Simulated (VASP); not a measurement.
# RbGe6 at 2 levels of theory: results, times and hardware

The system is a crystal of composition RbGe6. A run at the r²SCAN level (7 atoms, 8×8×8 k mesh) needed 15 min in VASP, with 1 MPI rank on an Intel Xeon.

Cell: 7 atoms, space group Im-3m, edges of 6.233 Å, angles of 109.5°, 26.64 Å³ per atom. Single points, computed with VASP 6.6.1. Settings: an 8×8×8 k mesh; no spin polarisation. Each run used 1 MPI rank on an Intel Xeon.
- PBE (plane waves to 520 eV with PAW (Ge_d, Rb_sv)): 4.6 min; no gap, pressure 0.0 GPa
- r²SCAN (plane waves to 550 eV with PAW (Ge_d, Rb_sv)): 15 min; no gap, pressure −2.1 GPa

No ratio is drawn from the two times, since the runs differ in settings. The time of r²SCAN includes a first step with PBE, which took 3.7 min.

Each step of the r²SCAN run was launched with `mpirun -np 1 vasp_std > vasp.out`.

Times are wall-clock times, each measured once on a host shared with other jobs, which makes it rough. Results belong to these settings; their convergence is not shown here.
